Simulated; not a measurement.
# Al2H4I2 at 3 levels of theory: results, times and hardware

Al2H4I2 has 8 atoms, and is taken here as neutral and with spin multiplicity 3, which need not be its ground state. A run at the PBE0-D4/def2-TZVP level (198 basis functions) finished in 12 s, on 4 threads of an Arm Neoverse V2.

Neighbour distances: Al–I 2.70 Å, Al–H 1.59 Å. Single points, run with an electronic-structure code. Settings: def2-TZVP (198 functions); unrestricted; no search from other starts; core potential. Each run used 4 threads of an Arm Neoverse V2.

| Method | Energy (hartree) | Wall time | Notes |
| --- | --- | --- | --- |
| PBE-D4 | −1082.34061 | 4.9 s | started from an earlier run |
| r²SCAN-D4 | −1082.81008 | 13 s | started from an earlier run |
| PBE0-D4 | −1082.42383 | 12 s |  |

No ratio to PBE-D4 is drawn for r²SCAN-D4 or PBE0-D4, because of different settings or a start from an earlier run.

The PBE0-D4 run was launched with `dft run in.yaml --threads 4 --pin off --events-out ev --progress --plain --max-ram 3916MiB`.

Times are wall-clock times, each measured once on a shared host, where other jobs can slow it. The times of the program are those of a development build of December 2026. Results belong to these settings; their convergence is not shown here.
